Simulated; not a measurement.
How long does CCSD(T) take for BSiNH5F3?

BSiNH5F3 (SMILES F[B-](F)(F)[NH2+][SiH3]) has 11 atoms, and is taken here as neutral and with spin multiplicity 1. A run at the CCSD(T)/def2-TZVPP level (267 basis functions) finished in 5.6 min, on 4 threads of an Arm Neoverse V1. Every run below took under ten minutes.

Neighbour distances include: Si–N 1.81 Å, B–F 1.37 to 1.38 Å, B–N 1.68 Å, Si–H 1.47 to 1.48 Å. Single points, run with an electronic-structure code. Hardware for each run: 4 threads of an Arm Neoverse V1.

Method     Basis                       Energy (hartree)  Correlation energy (hartree)  HOMO–LUMO gap (eV)  Dipole (D)  Wall time  Notes
LDA        def2-TZVPP (267 functions)  −668.22316        –                             6.65                –           1.4 s
BLYP-D4    def2-TZVPP (267 functions)  −671.98750        –                             6.64                –           2.4 s
B97M-V     def2-TZVPP (267 functions)  −671.85577        –                             7.44                –           10 s
r²SCAN-D4  def2-TZVPP (267 functions)  −671.84435        –                             7.60                5.66        6.0 s      also forces
HSE06-D4   def2-TZVPP (267 functions)  −671.50975        –                             8.52                –           3.7 s
LC-ωPBE    def2-TZVPP (267 functions)  −671.73542        –                             14.23               –           3.0 s
PBE0-D4    def2-TZVPP (267 functions)  −671.53357        –                             9.30                –           4.0 s
PBE-QIDH   def2-TZVPP (267 functions)  −671.40605        –                             –                   –           7.0 s      10 frozen orbitals
MP2        def2-QZVPP (505 functions)  −671.04068        −1.30454                      –                   –           27 s       10 frozen orbitals
RPA@PBE    def2-TZVPP (267 functions)  −671.51385        −1.87945                      –                   –           7.0 s      10 frozen orbitals
CCSD(T)    def2-TZVPP (267 functions)  −670.97879        −1.26854                      –                   –           5.6 min    10 frozen orbitals

On like hardware and at like settings, PBE-QIDH/def2-TZVPP took about 4.8 times as long as LDA/def2-TZVPP, RPA@PBE/def2-TZVPP about 4.8 times and CCSD(T)/def2-TZVPP about 230 times. No ratio to LDA/def2-TZVPP is drawn for r²SCAN-D4/def2-TZVPP or MP2/def2-QZVPP, since the runs differ in settings.

The CCSD(T)/def2-TZVPP run was launched with:
    dft run in.yaml --threads 4 --pin off --events-out ev --progress --plain --max-ram 10444MiB

Each time is the wall time of a single run on a host shared with other jobs, which makes it rough. The program was a development build of December 2026, and later builds may differ in speed. Unless noted, its times include a search for a lower state from other starts. Results belong to these settings; their convergence is not shown here.
